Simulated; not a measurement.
# Ge2SiNH5: results and run times by method

Ge2SiNH5 has 9 atoms, and is taken here as neutral and with spin multiplicity 1. A run at the CCSD(T)/def2-SVP level (121 basis functions) finished in 11 s, on 2 threads of an Intel Xeon 6975P-C (Granite Rapids).

Neighbour distances include: Ge–Ge 2.94 Å, Ge–Si 2.45 Å, Ge–N 2.05 to 2.12 Å, Si–N 1.83 Å. Single points, computed with an electronic-structure code. Hardware for each run: 2 threads of an Intel Xeon 6975P-C (Granite Rapids).
- MP2 (def2-TZVPP, 239 functions; 24 frozen orbitals): 6.3 s; energy −4497.86093 hartree, correlation energy −0.83174 hartree
- CCSD(T) (def2-SVP, 121 functions; 24 frozen orbitals): 11 s; energy −4497.10384 hartree, correlation energy −0.77420 hartree

No cost ratio is given, since the runs differ in settings.

The CCSD(T)/def2-SVP run was launched with `dft run input.yaml --threads 2 --pin off --max-ram 4350MiB --events-out events.jsonl --progress --plain --runs-dir runs`.

Each time is the wall time of a single run on a host shared with other jobs, which makes it rough. The times of the program are those of a development build of December 2026. Unless noted, its times include a search for a lower state from other starts. The results hold for the settings shown, and need not be converged.
